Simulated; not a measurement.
# Timings for C3H7Li: PBE, CCSD(T) and more

C3H7Li has 11 atoms, and is taken here as neutral and with spin multiplicity 1. A run at the CCSD(T)/def2-TZVPP level (210 basis functions) needed 73 s, on 2 threads of an Arm Neoverse V1. Every run below took under five minutes.

Neighbour distances: C–C 1.53 Å, Li–C 2.00 Å, C–H 1.10 to 1.11 Å. Single points, computed with an electronic-structure code. Settings: def2-TZVPP (210 functions). Each run used 2 threads of an Arm Neoverse V1.

| Method | Energy (hartree) | Correlation energy (hartree) | HOMO–LUMO gap (eV) | Wall time | Notes |
| --- | --- | --- | --- | --- | --- |
| PBE-D4 | −125.86087 | – | – | 2.6 s |  |
| r²SCAN-D4 | −125.96880 | – | – | 4.8 s |  |
| B3LYP-D4 | −126.07997 | – | – | 3.0 s |  |
| PBE0-D4 | −125.88667 | – | 3.22 | 3.0 s |  |
| ωB97M-V | −125.96842 | – | – | 12 s |  |
| CCSD(T) | −125.76925 | −0.65038 | – | 73 s | 3 frozen orbitals |

With matching settings and hardware, r²SCAN-D4 took about 1.8 times as long as PBE-D4, ωB97M-V about 4.4 times and CCSD(T) about 28 times.

The CCSD(T) run was launched with `dft run in.yaml --threads 2 --pin off --events-out ev --progress --plain --max-ram 4352MiB`.

Times are wall-clock times, each measured once on a host shared with other jobs, which makes it rough. The times of the program are those of a development build of December 2026. Unless noted, its times include a search for a lower state from other starts. The results hold for the settings shown, and need not be converged.
